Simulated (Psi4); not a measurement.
# What SVWN5 and MP2 cost for C4H7ClO

C4H7ClO (SMILES C=COCCCl) has 13 atoms, and is taken here as neutral and with spin multiplicity 3, which need not be its ground state. A run at the MP2/6-31G* level (102 basis functions) took 16 s in Psi4, on 1 thread of an Intel Xeon Platinum 8175M (Skylake). Every run below took under five minutes.

Neighbour distances: C–Cl 1.78 Å, C–O 1.35 to 1.41 Å, C–C 1.33 to 1.51 Å, C–H 1.08 to 1.10 Å. Single points, run with Psi4 1.11. Settings: 6-31G* (102 functions); unrestricted.

| Method | Energy (hartree) | Correlation energy (hartree) | Dipole (D) | Wall time | Hardware | Notes |
| --- | --- | --- | --- | --- | --- | --- |
| SVWN5 | −688.32651 | – | 0.54 | 85 s | 1 thread, Intel Xeon Platinum 8259CL (Cascade Lake) | also forces |
| revPBE | −691.67415 | – | 0.67 | 2.7 min | 1 thread, Intel Xeon Platinum 8259CL (Cascade Lake) | also forces |
| r²SCAN | −691.67062 | – | 0.95 | 4.3 min | 1 thread, Intel Xeon Platinum 8259CL (Cascade Lake) |  |
| HF | −689.71421 | – | 1.62 | 7.2 s | 1 thread, Intel Xeon Platinum 8175M (Skylake) |  |
| B3LYP | −691.84821 | – | 0.81 | 96 s | 1 thread, Intel Xeon Platinum 8259CL (Cascade Lake) | also forces |
| BHLYP | −691.70177 | – | 1.14 | 85 s | 1 thread, Intel Xeon Platinum 8259CL (Cascade Lake) | also forces |
| PBE0 | −691.41493 | – | 0.93 | 94 s | 1 thread, Intel Xeon Platinum 8259CL (Cascade Lake) | also forces |
| B2PLYP | −691.41663 | – | – | 56 s | 1 thread, AMD EPYC 7B13 (Zen 3) | 10 frozen orbitals; density fitting for correlation |
| MP2 | −690.48052 | −0.76631 | – | 16 s | 1 thread, Intel Xeon Platinum 8175M (Skylake) | 10 frozen orbitals |

No ratio to SVWN5 is drawn for the higher levels, because of different hardware or settings or possibly different loads on the hosts.

The MP2 run was launched with `psi4 c4h7clo.in c4h7clo.out -n 1`.

Times are wall-clock times, each measured once on a host shared with other jobs, which makes it rough. The results hold for the settings shown, and need not be converged.
